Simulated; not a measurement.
# How long does r²SCAN take for CH6AsMg?

CH6AsMg has 9 atoms, and is taken here with a charge of +1 and with spin multiplicity 1. A run at the r²SCAN-D4/def2-SVP level (94 basis functions) finished in 1.5 s, on 2 threads of an Arm Neoverse V2.

Neighbour distances include: Mg–As 2.80 Å, C–As 1.99 Å, As–H 1.59 Å, Mg–H 1.54 to 2.14 Å. Single points, computed with an electronic-structure code. Each one ran with 2 threads of an Arm Neoverse V2.

| Method | Basis | Energy (hartree) | Wall time | Notes |
| --- | --- | --- | --- | --- |
| r²SCAN-D4 | def2-SVP (94 functions) | −2476.94532 | 1.5 s | no search from other starts |
| HF | STO-3G (38 functions) | −2447.13068 | 0.12 s |  |

No cost ratio is given, since the runs differ in settings.

The r²SCAN-D4/def2-SVP run was launched with `dft run input.yaml --threads 2 --pin off --max-ram 4350MiB --events-out events.jsonl --progress --plain --runs-dir runs`.

Times are wall-clock times, each measured once on a host shared with other jobs, which makes it rough. The program was a development build of December 2026, and later builds may differ in speed. Unless noted, its times include a search for a lower state from other starts. The results hold for the settings shown, and need not be converged.
